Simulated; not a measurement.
# Timings for C6H7NSi: HF and r²SCAN

C6H7NSi (SMILES C#C[SiH]1C=CC=C1N) has 15 atoms, and is taken here as neutral and with spin multiplicity 1. A run at the r²SCAN-D4/def2-SVP level (151 basis functions) took 6.6 s, on 2 threads of an Intel Xeon at 2.5 GHz (Skylake/Cascade Lake). Every run below took under ten seconds.

Neighbour distances include: Si–C 1.85 to 1.91 Å, C–N 1.37 Å, C–C 1.20 to 1.44 Å, Si–H 1.47 Å. Single points, run with an electronic-structure code. Each run used 2 threads of an Intel Xeon at 2.5 GHz (Skylake/Cascade Lake).
- r²SCAN-D4 (def2-SVP, 151 functions; no search from other starts): 6.6 s; energy −576.50265 hartree, HOMO–LUMO gap 2.81 eV
- HF (STO-3G, 51 functions): 1.1 s; energy −567.72131 hartree

No cost ratio is given, since the runs differ in settings.

The r²SCAN-D4/def2-SVP run was launched with `dft run input.yaml --threads 2 --pin off --max-ram 5220MiB --events-out events.jsonl --progress --plain --runs-dir runs`.

Each time is the wall time of a single run on a host shared with other jobs, which makes it rough. The program was a development build of December 2026, and later builds may differ in speed. Unless noted, its times include a search for a lower state from other starts. Results belong to these settings; their convergence is not shown here.
